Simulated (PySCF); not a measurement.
# What OLYP and PBE0 cost for C3H7NS2Si

C3H7NS2Si (SMILES C=N[SiH]1SCCS1) has 14 atoms, and is taken here as neutral and with spin multiplicity 1. An NMR calculation at the PBE0/pcSseg-1 level (175 basis functions) finished in 24 s in PySCF, on 1 thread of an Arm Neoverse V1. Every run below took under a minute.

Neighbour distances include: Si–S 2.14 Å, C–S 1.82 to 1.83 Å, Si–N 1.71 Å, C–N 1.25 Å. NMR calculations with field gradients, computed with PySCF 2.14.0 (with in-house routines). Settings: density fitting. Each one ran with 1 thread of an Arm Neoverse V1.

| Method | Basis | Mean C shielding (ppm) | Mean H shielding (ppm) | HOMO–LUMO gap (eV) | Wall time | Notes |
| --- | --- | --- | --- | --- | --- | --- |
| OLYP | IGLO-II (235 functions) | 101.4 | 26.74 | 3.46 | 27 s | continuum solvent, chloroform; also a triplet excitation |
| PBE0 | pcSseg-1 (175 functions) | 100.9 | 26.61 | 5.54 | 24 s |  |

No ratio is drawn from the two times, since the runs differ in settings.

Times are wall-clock times, each measured once on a shared host, where other jobs can slow it. The results hold for the settings shown, and need not be converged.
